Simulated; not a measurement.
# What r²SCAN and CCSD(T) cost for C3H7GeN3

C3H7GeN3 (SMILES Cc1ncn[n]1[GeH3]) has 14 atoms, and is taken here as neutral and with spin multiplicity 1. A run at the CCSD(T)/def2-SVP level (151 basis functions) took 45 s, on 4 threads of an Arm Neoverse V1.

Neighbour distances include: Ge–N 1.88 Å, N–N 1.35 Å, C–N 1.32 to 1.36 Å, C–C 1.49 Å. Single points, run with an electronic-structure code. Hardware for each run: 4 threads of an Arm Neoverse V1.

| Method | Basis | Energy (hartree) | Correlation energy (hartree) | Wall time | Notes |
| --- | --- | --- | --- | --- | --- |
| MP2 | def2-TZVPP (332 functions) | −2357.83896 | −1.34777 | 11 s | 15 frozen orbitals |
| CCSD(T) | def2-SVP (151 functions) | −2357.11010 | −1.20148 | 45 s | 15 frozen orbitals |

No cost ratio is given, since the runs differ in settings.

Another geometry was used too. Neighbour distances include: Ge–N 1.84 Å, N–N 1.36 Å, C–N 1.31 to 1.35 Å, C–C 1.48 Å. Single point, computed with an electronic-structure code. Settings: def2-SVP (151 functions); no search from other starts. r²SCAN-D4 took 2.5 s on 4 threads of an Arm Neoverse V1. Result: energy −2359.14938 hartree.

The CCSD(T)/def2-SVP run was launched with `dft run input.yaml --threads 4 --pin off --max-ram 7830MiB --events-out events.jsonl --progress --plain --runs-dir runs`.

Times are wall-clock times, each measured once on a shared host, where other jobs can slow it. The program was a development build of December 2026, and later builds may differ in speed. Unless noted, its times include a search for a lower state from other starts. The results hold for the settings shown, and need not be converged.
